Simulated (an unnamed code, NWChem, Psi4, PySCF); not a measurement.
# C2H3O2: results and run times by method

C2H3O2 (SMILES CC([O])=O) has 7 atoms, and is taken here as neutral and with spin multiplicity 4, which need not be its ground state. A run at the CCSD(T)/aug-cc-pVDZ level (119 basis functions) needed 5.9 min in the unnamed code, on 1 thread of an Arm Neoverse V1.

Neighbour distances: C–O 1.25 Å, C–C 1.48 Å, C–H 1.09 Å. Single points, computed with the unnamed code. Settings: unrestricted.

| Method | Basis | Energy (hartree) | Correlation energy (hartree) | Wall time | Hardware | Notes |
| --- | --- | --- | --- | --- | --- | --- |
| PBE | aug-cc-pVDZ (119 functions) | −227.98723 | – | 37 s | 1 thread, Arm Neoverse V1 |  |
| SVWN5 | aug-cc-pVDZ (119 functions) | −226.43825 | – | 30 s | 1 thread, Arm Neoverse V1 |  |
| r²SCAN | aug-cc-pVDZ (119 functions) | −228.12837 | – | 77 s | 1 thread, Arm Neoverse V1 |  |
| HF | aug-cc-pVDZ (119 functions) | −227.05339 | – | 19 s | 1 thread, Arm Neoverse V1 |  |
| B3LYP | 6-31G* (66 functions) | −228.20379 | – | 23 s | 1 thread, Arm Neoverse V1 |  |
| MP2 | aug-cc-pVDZ (119 functions) | −227.60755 | −0.55416 | 13 s | 1 thread, Arm Neoverse V1 | 4 frozen orbitals |
| RPA@PBE | def2-TZVP (142 functions) | −228.19387 | −1.19382 | 17 s | 1 thread, Intel Xeon 6975P-C (Granite Rapids) | 4 frozen orbitals |
| CCSD(T) | aug-cc-pVDZ (119 functions) | −227.67757 | −0.62418 | 5.9 min | 1 thread, Arm Neoverse V1 | 4 frozen orbitals |

No ratio to PBE/aug-cc-pVDZ is drawn for the higher levels, because of different hardware or settings or searches for a lower state. MP2/aug-cc-pVDZ gives 89 % of the correlation energy of CCSD(T)/aug-cc-pVDZ.

The geometry is the same as above. Single points, computed with Psi4 1.11. Settings: aug-cc-pVDZ (119 functions); unrestricted.

| Method | Energy (hartree) | Correlation energy (hartree) | Dipole (D) | Notes |
| --- | --- | --- | --- | --- |
| PBE | −227.98693 | – | 1.08 |  |
| TPSS | −228.27710 | – | 1.10 | also forces |
| HF | −227.05339 | – | 1.84 |  |
| HSE06 | −228.00159 | – | 1.08 | also forces |
| DSD-PBEP86 | −227.79292 | – | – | 4 frozen orbitals; density fitting for correlation |
| MP2 | −227.60755 | −0.55416 | – | 4 frozen orbitals |
| MP3 | −227.64708 | −0.59369 | – | 4 frozen orbitals |

No ratio to PBE is drawn for the higher levels, since the runs differ in hardware or settings.

The geometry is the same as above. Single points, run with PySCF 2.14.0. Settings: aug-cc-pVDZ (119 functions); unrestricted.

| Method | Energy (hartree) | Dipole (D) | Notes |
| --- | --- | --- | --- |
| PBE | −227.98693 | 1.08 |  |
| r²SCAN | −228.12804 | 2.00 |  |
| PBE0 | −227.99289 | 1.94 |  |
| B2PLYP | −228.02870 | – | 4 frozen orbitals |

The geometry is the same as above. Single points, computed with NWChem 7.3.0. Settings: aug-cc-pVDZ (119 functions); unrestricted.

| Method | Energy (hartree) | Correlation energy (hartree) | Dipole (D) | Notes |
| --- | --- | --- | --- | --- |
| revPBE | −228.18013 | – | 1.03 |  |
| r²SCAN | −228.12802 | – | 2.00 |  |
| HF | −227.05339 | – | 1.84 |  |
| ωB97X | −228.17744 | – | 2.00 |  |
| B2PLYP | −228.02870 | – | – | 4 frozen orbitals |
| MP2 | −227.60755 | −0.55416 | – | 4 frozen orbitals |

The CCSD(T)/aug-cc-pVDZ run was launched with `dft run in.yaml --threads 1 --pin off --max-ram 3480MiB --events-out events.jsonl --progress --plain --runs-dir runs`.

Times are wall-clock times, each measured once on a host shared with other jobs, which makes it rough. The unnamed code was a development build of December 2026, and later builds may differ in speed. Unless noted, its times include a search for a lower state from other starts. Results belong to these settings; their convergence is not shown here.
